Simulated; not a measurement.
# How long does CCSD(T) take for CH7SeSi?

CH7SeSi (SMILES [SiH3]C[SeH2+]) has 10 atoms, and is taken here with a charge of +1 and with spin multiplicity 1. A run at the CCSD(T)/def2-TZVP level (158 basis functions) needed 35 s, on 2 threads of an Arm Neoverse V1. Every run below took under a minute.

Neighbour distances include: C–Se 1.94 Å, Si–C 1.96 Å, Se–H 1.46 Å, Si–H 1.45 to 1.47 Å. Single points, computed with an electronic-structure code. Each run used 2 threads of an Arm Neoverse V1.

| Method | Basis | Energy (hartree) | Wall time | Notes |
| --- | --- | --- | --- | --- |
| r²SCAN-D4 | def2-SVP (99 functions) | −2732.58017 | 1.8 s | no search from other starts |
| HF | STO-3G (39 functions) | −2700.42260 | 0.20 s |  |

No ratio is drawn from the two times, since the runs differ in settings.

Another geometry was used too. Neighbour distances include: C–Se 1.95 Å, Si–C 1.92 Å, Se–H 1.48 Å, Si–H 1.48 to 1.49 Å. Single point, computed with an electronic-structure code. Settings: def2-TZVP (158 functions). CCSD(T) (15 frozen orbitals) took 35 s on 2 threads of an Arm Neoverse V1. Result: energy −2731.09272 hartree, correlation energy −0.62973 hartree.

The CCSD(T)/def2-TZVP run was launched with `dft run input.yaml --threads 2 --pin off --max-ram 4350MiB --events-out events.jsonl --progress --plain --runs-dir runs`.

Each time is the wall time of a single run on a shared host, where other jobs can slow it. The times of the program are those of a development build of December 2026. Unless noted, its times include a search for a lower state from other starts. Results belong to these settings; their convergence is not shown here.
